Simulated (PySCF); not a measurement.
# C6H11F3Si: results and run times by method

C6H11F3Si (SMILES CC(C)(C)[SiH2]C(F)=C(F)F) has 21 atoms, and is taken here as neutral and with spin multiplicity 1. An NMR calculation at the B3LYP/pcSseg-1 level (232 basis functions) took 51 s in PySCF, on 1 thread of an Arm Neoverse V2. Every run below took under a minute.

Neighbour distances include: Si–C 1.88 to 1.90 Å, C–F 1.31 to 1.35 Å, C–C 1.34 to 1.53 Å, Si–H 1.49 Å. NMR calculations, run with PySCF 2.14.0 (with in-house routines). Settings: pcSseg-1 (232 functions); density fitting. Each one ran with 1 thread of an Arm Neoverse V2.
- B3LYP: 51 s; mean C shielding 110.1 ppm, mean H shielding 29.74 ppm, HOMO–LUMO gap 6.74 eV
- PBE0 (continuum solvent, chloroform): 54 s; mean C shielding 116.7 ppm, mean H shielding 29.58 ppm, HOMO–LUMO gap 7.19 eV

No ratio is drawn from the two times, since the runs differ in settings.

Each time is the wall time of a single run on a shared host, where other jobs can slow it. The results hold for the settings shown, and need not be converged.
